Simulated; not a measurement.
# Hf30BiO64 at 2 levels of theory: results, times and hardware

The system is a supercell of composition Hf30BiO64 with a charge of −2 per cell. A run at the HSE06 level (95 atoms, 1×1×1 shifted k mesh) took 1.7 min, on one NVIDIA GB200 GPU and 8 threads of an Arm Neoverse V2. Every run below took under five minutes.

Cell: 95 atoms, edges of 10.457, 10.035 and 10.083 Å, angles of 90°, 11.14 Å³ per atom. Single point with forces, populations and analysis of states, computed with an electronic-structure code. Settings: plane waves to 420 eV with PAW; a 1×1×1 shifted k mesh; spin-polarised; symmetry off. HSE06 took 1.7 min on one NVIDIA GB200 GPU and 8 threads of an Arm Neoverse V2. Result: gap 2.17 eV, largest force 1.006 eV/Å, net moment 1.00 μB.

The forces show that the atoms are well away from equilibrium.

Starting cell: 95 atoms, edges of 10.457, 10.035 and 10.083 Å, angles of 90°, 11.14 Å³ per atom. Its atoms' positions may differ from those above. Relaxation of the atoms, run with an electronic-structure code. Further output: populations. Settings: plane waves to 420 eV with PAW; a 1×1×1 shifted k mesh; spin-polarised; symmetry off. PBEsol took 15 s on one NVIDIA GB200 GPU and 8 threads of an Arm Neoverse V2. Result: gap 0.43 eV, net moment 1.00 μB.

The HSE06 run was launched with `dft run in.yaml --threads 8 --pin off --max-ram 118750MiB --runs-dir r --events-out ev --progress --plain --backend cuda --devices 0, --max-vram 170GiB`.

Times are wall-clock times, each measured once on a host shared with other jobs, which makes it rough. Other jobs may have used the GPU too. The times of the program are those of a development build of December 2026. With spin, its times can include a search for a lower state. Gaps lie between the cell's highest filled and lowest empty level on the k mesh. The results hold for the settings shown, and need not be converged.
